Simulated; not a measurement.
# Timings for CH4FO2Si: revPBE0 and PBE0

CH4FO2Si has 9 atoms, and is taken here with a charge of −1 and with spin multiplicity 1. A run at the PBE0/def2-TZVPD level (236 basis functions) finished in 2.6 s, on 2 threads of an Arm Neoverse V2.

Neighbour distances include: Si–F 1.60 Å, Si–O 1.62 to 1.64 Å, Si–C 1.82 Å, O–H 0.96 Å. Single point with forces, run with an electronic-structure code. Settings: 6-31G* (82 functions); density fitting; scalar-relativistic. revPBE0-D3(BJ)-ATM took 0.75 s on 4 threads of an Arm Neoverse V2. Result: energy −580.91827 hartree.

Another geometry was used too. Neighbour distances include: Si–F 1.63 Å, Si–O 1.64 to 1.66 Å, Si–C 1.83 Å, O–H 0.96 Å. Single point, run with an electronic-structure code. Settings: def2-TZVPD (236 functions); no search from other starts. PBE0 took 2.6 s on 2 threads of an Arm Neoverse V2. Result: energy −580.17007 hartree.

The PBE0/def2-TZVPD run was launched with `dft run input.yaml --threads 2 --pin off --max-ram 4350MiB --events-out events.jsonl --progress --plain --runs-dir runs`.

Each time is the wall time of a single run on a shared host, where other jobs can slow it. The program was a development build of December 2026, and later builds may differ in speed. Unless noted, its times include a search for a lower state from other starts. The results hold for the settings shown, and need not be converged.
